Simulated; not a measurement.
What HF and r²SCAN cost for SnGeH6O2

SnGeH6O2 (SMILES [H][O+]=[GeH][OH2+].[SnH2-2]) has 10 atoms, and is taken here as neutral and with spin multiplicity 1. A run at the r²SCAN-D4/def2-SVP level (116 basis functions) finished in 2.5 s, on 2 threads of an Arm Neoverse V1.

Neighbour distances: Ge–O 1.76 to 2.28 Å, Sn–H 1.85 to 1.87 Å, Ge–H 1.89 Å, O–H 0.95 to 0.98 Å. No bond of normal length joins GeH4O2 and SnH2, which come within 1.81 Å. Single points, run with an electronic-structure code. Each one ran with 2 threads of an Arm Neoverse V1.

Method     Basis                     Energy (hartree)  Wall time  Notes
r²SCAN-D4  def2-SVP (116 functions)  −2444.95313       2.5 s      no search from other starts; core potential
HF         STO-3G (61 functions)     −8166.06602       0.64 s

No ratio is drawn from the two times, since the runs differ in settings.

The r²SCAN-D4/def2-SVP run was launched with:
    dft run input.yaml --threads 2 --pin off --max-ram 4350MiB --events-out events.jsonl --progress --plain --runs-dir runs

Times are wall-clock times, each measured once on a host shared with other jobs, which makes it rough. The times of the program are those of a development build of December 2026. Unless noted, its times include a search for a lower state from other starts. The results hold for the settings shown, and need not be converged.
